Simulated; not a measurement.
# Timings for CF3S: revPBE and BHLYP

CF3S has 5 atoms, and is taken here with a charge of +1 and with spin multiplicity 1. A run at the BHLYP-D3(BJ)/6-31++G** level (94 basis functions) finished in 3.5 s, on 2 threads of an AMD EPYC 7R13 (Zen 3). Every run below took under ten seconds.

Neighbour distances: C–S 1.80 Å, C–F 1.33 Å. Single point with forces, run with an electronic-structure code. Settings: 6-31++G** (94 functions). BHLYP-D3(BJ) took 3.5 s on 2 threads of an AMD EPYC 7R13 (Zen 3). Result: energy −735.18303 hartree.

Another geometry was used too. Neighbour distances: C–S 1.74 Å, C–F 1.19 to 1.36 Å. The geometry need not be a minimum. Single point with forces, run with an electronic-structure code. Settings: cc-pVTZ (154 functions). revPBE took 9.5 s on 2 threads of an AMD EPYC 7R13 (Zen 3). Result: energy −735.27575 hartree.

The BHLYP-D3(BJ)/6-31++G** run was launched with `dft run in.yaml --threads 2 --pin off --events-out ev --progress --plain --max-ram 22528MiB --backend cpu`.

Times are wall-clock times, each measured once on a shared host, where other jobs can slow it. The times of the program are those of a development build of December 2026. Unless noted, its times include a search for a lower state from other starts. The results hold for the settings shown, and need not be converged.
